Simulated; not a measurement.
# What PBE and CCSD(T) cost for CH4NS

CH4NS has 7 atoms, and is taken here with a charge of +1 and with spin multiplicity 1. A run at the CCSD(T)/def2-TZVPP level (160 basis functions) needed 16 s, on 2 threads of an Arm Neoverse V1. Every run below took under a minute.

Neighbour distances: C–S 1.57 Å, C–N 1.50 Å, N–H 1.03 Å, C–H 1.09 Å. Single points, run with an electronic-structure code. Settings: def2-TZVPP (160 functions). Each one ran with 2 threads of an Arm Neoverse V1.
- PBE-D4: 1.2 s; energy −492.92305 hartree
- r²SCAN-D4: 2.6 s; energy −493.12348 hartree
- B3LYP-D4: 1.9 s; energy −493.23262 hartree
- PBE0-D4: 1.8 s; energy −492.95823 hartree, HOMO–LUMO gap 4.62 eV
- ωB97M-V: 5.5 s; energy −493.14216 hartree
- CCSD(T) (7 frozen orbitals): 16 s; energy −492.54502 hartree, correlation energy −0.59914 hartree

With matching settings and hardware, r²SCAN-D4 took about 2.0 times as long as PBE-D4, ωB97M-V about 4.4 times and CCSD(T) about 12 times.

The CCSD(T) run was launched with `dft run in.yaml --threads 2 --pin off --events-out ev --progress --plain --max-ram 4352MiB`.

Times are wall-clock times, each measured once on a shared host, where other jobs can slow it. The program was a development build of December 2026, and later builds may differ in speed. Unless noted, its times include a search for a lower state from other starts. The results hold for the settings shown, and need not be converged.
